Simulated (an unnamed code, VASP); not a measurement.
# KAs4O6Cl: results and run times by method

The system is a crystal of composition KAs4O6Cl. A run at the HSE06 level (12 atoms, 6×6×2 k mesh) finished in 5.5 min in the unnamed code, on 4 threads of an Intel Xeon Platinum 8375C (Ice Lake).

Cell: 12 atoms, space group P6/mmm, edges of 5.251, 5.251 and 8.938 Å, angles of 90°, 90° and 120°, 17.79 Å³ per atom. Single points with forces, stress, DOS, Bader charges, populations and fields on a grid, computed with the unnamed code. Settings: no spin polarisation. Each one ran with 4 threads of an Intel Xeon Platinum 8375C (Ice Lake).

| Method | Basis | k mesh | Gap (eV) | Pressure (GPa) | Largest force (eV/Å) | Wall time | Notes |
| --- | --- | --- | --- | --- | --- | --- | --- |
| r²SCAN | PAW (an earlier set), 500 eV | 6×6×4 | 3.98 | 0.0 | 0.002 | 49 s | also bands on a path |
| HSE06 | PAW (an earlier set), 420 eV | 6×6×2 | 4.70 | −0.4 | 0.388 | 5.5 min | also bands on a path |
| PBE0 | PAW (an earlier set), 420 eV | 6×6×2 | 5.44 | −0.5 | 0.391 | 1.9 min |  |

No ratio to r²SCAN is drawn for HSE06 or PBE0, since the runs differ in settings.

Another cell: 12 atoms, space group P6/mmm, edges of 5.226, 5.226 and 8.848 Å, angles of 90°, 90° and 120°, 17.44 Å³ per atom. Single points with forces, stress and field gradients, computed with VASP 6.6.1. Settings: plane waves to 520 eV with PAW (As, Cl, K_sv, O); a 5×5×3 k mesh; no spin polarisation. Each run used 1 MPI rank on an AMD EPYC 7R13 (Zen 3).

| Method | Gap (eV) | Pressure (GPa) | Largest force (eV/Å) |
| --- | --- | --- | --- |
| PBE | 3.57 | 4.3 | 0.287 |
| r²SCAN | 3.94 | −0.1 | 0.718 |

From PBE to r²SCAN the gap goes from 3.57 to 3.94 eV.

Starting cell: 12 atoms, space group P6/mmm, edges of 5.252, 5.252 and 8.880 Å, angles of 90°, 90° and 120°, 17.68 Å³ per atom. Relaxation of cell and atoms, run with the unnamed code. Settings: plane waves to 500 eV with PAW (an earlier set); a 6×6×4 k mesh; no spin polarisation. r²SCAN took 43 s on 4 threads of an Intel Xeon Platinum 8375C (Ice Lake). Result: relaxed volume 17.79 Å³/atom, gap 3.98 eV.

The HSE06 run was launched with `dft run input.yaml --threads 4 --pin off --max-ram 10240MiB --backend cpu --events-out ev --progress --plain --runs-dir out`.

Times are wall-clock times, each measured once on a host shared with other jobs, which makes it rough. The times of the unnamed code are those of a development build of December 2026. Gaps are read on the k mesh, which can miss the band edges. The results hold for the settings shown, and need not be converged.
